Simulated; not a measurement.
# What HF and r²SCAN cost for CBrCl2Si

CBrCl2Si (SMILES Cl[C]=[Si](Cl)Br) has 5 atoms, and is taken here as neutral and with spin multiplicity 2. A run at the r²SCAN-D4/def2-SVP level (100 basis functions) finished in 7.5 s, on 2 threads of an Arm Neoverse V2. Every run below took under ten seconds.

Neighbour distances: Si–Br 2.21 Å, Si–Cl 2.02 Å, C–Cl 1.69 Å, Si–C 1.79 Å. Single points, computed with an electronic-structure code. Settings: unrestricted. Each one ran with 2 threads of an Arm Neoverse V2.
- r²SCAN-D4 (def2-SVP, 100 functions; no search from other starts): 7.5 s; energy −3821.26980 hartree
- HF (STO-3G, 50 functions): 3.0 s; energy −3776.77316 hartree

No ratio is drawn from the two times, since the runs differ in settings. ⟨S²⟩ of the unrestricted determinant reaches 1.49, against 0.75 for a pure spin state.

The r²SCAN-D4/def2-SVP run was launched with `dft run input.yaml --threads 2 --pin off --max-ram 4350MiB --events-out events.jsonl --progress --plain --runs-dir runs`.

Times are wall-clock times, each measured once on a shared host, where other jobs can slow it. The times of the program are those of a development build of December 2026. Unless noted, its times include a search for a lower state from other starts. Results belong to these settings; their convergence is not shown here.
